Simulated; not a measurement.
Timings for CH9N2Si: HF and r²SCAN

CH9N2Si (SMILES [NH3+]CN[SiH3]) has 13 atoms, and is taken here with a charge of +1 and with spin multiplicity 1. A run at the r²SCAN-D4/def2-SVP level (105 basis functions) took 1.2 s, on 2 threads of an Intel Xeon Platinum 8488C (Sapphire Rapids). Every run below took under ten seconds.

Neighbour distances include: Si–N 1.77 Å, C–N 1.37 to 1.61 Å, Si–H 1.45 to 1.47 Å, N–H 1.01 to 1.03 Å. Single points, run with an electronic-structure code. Each one ran with 2 threads of an Intel Xeon Platinum 8488C (Sapphire Rapids).

Method     Basis                     Energy (hartree)  HOMO–LUMO gap (eV)  Wall time  Notes
r²SCAN-D4  def2-SVP (105 functions)  −441.95985        6.50                1.2 s      no search from other starts
HF         STO-3G (33 functions)     −435.58541        –                   0.14 s

No ratio is drawn from the two times, since the runs differ in settings.

The r²SCAN-D4/def2-SVP run was launched with:
    dft run input.yaml --threads 2 --pin off --max-ram 4350MiB --events-out events.jsonl --progress --plain --runs-dir runs

Each time is the wall time of a single run on a shared host, where other jobs can slow it. The program was a development build of December 2026, and later builds may differ in speed. Unless noted, its times include a search for a lower state from other starts. Results belong to these settings; their convergence is not shown here.
